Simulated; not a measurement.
# BSi2HS: results and run times by method

BSi2HS (SMILES [Si]=[SiH]B=S) has 5 atoms, and is taken here as neutral and with spin multiplicity 3, which need not be its ground state. A run at the r²SCAN-D4/def2-SVP level (73 basis functions) finished in 1.8 s, on 1 thread of an Intel Xeon 6975P-C (Granite Rapids).

Neighbour distances: Si–Si 2.22 Å, B–S 1.62 Å, B–Si 1.91 Å, Si–H 1.50 Å. Single points, run with an electronic-structure code. Settings: unrestricted. Hardware for each run: 1 thread of an Intel Xeon 6975P-C (Granite Rapids).
- r²SCAN-D4 (def2-SVP, 73 functions; no search from other starts): 1.8 s; energy −1002.12042 hartree
- HF (STO-3G, 33 functions): 0.76 s; energy −989.21804 hartree

No cost ratio is given, since the runs differ in settings.

The r²SCAN-D4/def2-SVP run was launched with `dft run input.yaml --threads 1 --pin off --max-ram 2610MiB --events-out events.jsonl --progress --plain --runs-dir runs`.

Each time is the wall time of a single run on a host shared with other jobs, which makes it rough. The times of the program are those of a development build of December 2026. Unless noted, its times include a search for a lower state from other starts. Results belong to these settings; their convergence is not shown here.
